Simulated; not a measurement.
# SiNH7F at 11 levels of theory: results, times and hardware

SiNH7F (SMILES F[SiH3].[NH4+]) has 10 atoms, and is taken here with a charge of +1 and with spin multiplicity 1. A run at the CCSD(T)/def2-TZVPPD level (244 basis functions) needed 74 s, on 4 threads of an Arm Neoverse V1. Every run below took under five minutes.

Neighbour distances: Si–F 1.66 Å, Si–H 1.47 Å, N–H 1.02 to 1.04 Å. No bond of normal length joins NH4 and SiH3F, which come within 1.63 Å. Single points, computed with an electronic-structure code. Each run used 4 threads of an Arm Neoverse V1.

| Method | Basis | Energy (hartree) | Correlation energy (hartree) | Wall time | Notes |
| --- | --- | --- | --- | --- | --- |
| PBE-D4 | def2-TZVPPD (244 functions) | −447.86286 | – | 1.5 s |  |
| revPBE-D4 | def2-TZVPPD (244 functions) | −448.08323 | – | 1.5 s |  |
| B97M-V | def2-TZVPPD (244 functions) | −448.06405 | – | 6.5 s |  |
| r²SCAN-D4 | def2-TZVPPD (244 functions) | −448.08532 | – | 2.8 s |  |
| HF | STO-3G (26 functions) | −441.29402 | – | 0.10 s |  |
| B3LYP-D4 | def2-TZVPPD (244 functions) | −448.22691 | – | 2.0 s |  |
| HSE06-D4 | def2-TZVPPD (244 functions) | −447.88813 | – | 2.0 s |  |
| ωB97M-V | def2-TZVPPD (244 functions) | −448.09829 | – | 6.0 s |  |
| B2PLYP | def2-TZVPPD (244 functions) | −447.96957 | – | 3.8 s | 7 frozen orbitals |
| MP2 | def2-QZVPPD (436 functions) | −447.50027 | −0.66513 | 14 s | 7 frozen orbitals |
| CCSD(T) | def2-TZVPPD (244 functions) | −447.49114 | −0.67249 | 74 s | 7 frozen orbitals |

With matching settings and hardware, ωB97M-V/def2-TZVPPD took about 4.0 times as long as PBE-D4/def2-TZVPPD, B2PLYP/def2-TZVPPD about 2.5 times and CCSD(T)/def2-TZVPPD about 49 times. No ratio to PBE-D4/def2-TZVPPD is drawn for MP2/def2-QZVPPD, since the runs differ in settings.

The CCSD(T)/def2-TZVPPD run was launched with `dft run in.yaml --threads 4 --pin off --events-out ev --progress --plain --max-ram 9574MiB`.

Each time is the wall time of a single run on a host shared with other jobs, which makes it rough. The program was a development build of December 2026, and later builds may differ in speed. Unless noted, its times include a search for a lower state from other starts. Results belong to these settings; their convergence is not shown here.
